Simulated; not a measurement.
# What HF and r²SCAN cost for C4H7GaO

C4H7GaO has 13 atoms, and is taken here as neutral and with spin multiplicity 1. A run at the r²SCAN-D4/def2-SVP level (137 basis functions) finished in 6.3 s, on 2 threads of an AMD EPYC (Zen 3).

Neighbour distances include: Ga–O 2.11 Å, Ga–C 2.01 to 2.06 Å, C–O 1.48 Å, C–C 1.20 to 1.44 Å. Single points, run with an electronic-structure code. Each run used 2 threads of an AMD EPYC (Zen 3).
- r²SCAN-D4 (def2-SVP, 137 functions; no search from other starts): 6.3 s; energy −2156.04180 hartree, HOMO–LUMO gap 4.95 eV
- HF (STO-3G, 50 functions): 1.0 s; energy −2128.29254 hartree

No cost ratio is given, since the runs differ in settings.

The r²SCAN-D4/def2-SVP run was launched with `dft run input.yaml --threads 2 --pin off --max-ram 5220MiB --events-out events.jsonl --progress --plain --runs-dir runs`.

Each time is the wall time of a single run on a host shared with other jobs, which makes it rough. The program was a development build of December 2026, and later builds may differ in speed. Unless noted, its times include a search for a lower state from other starts. The results hold for the settings shown, and need not be converged.
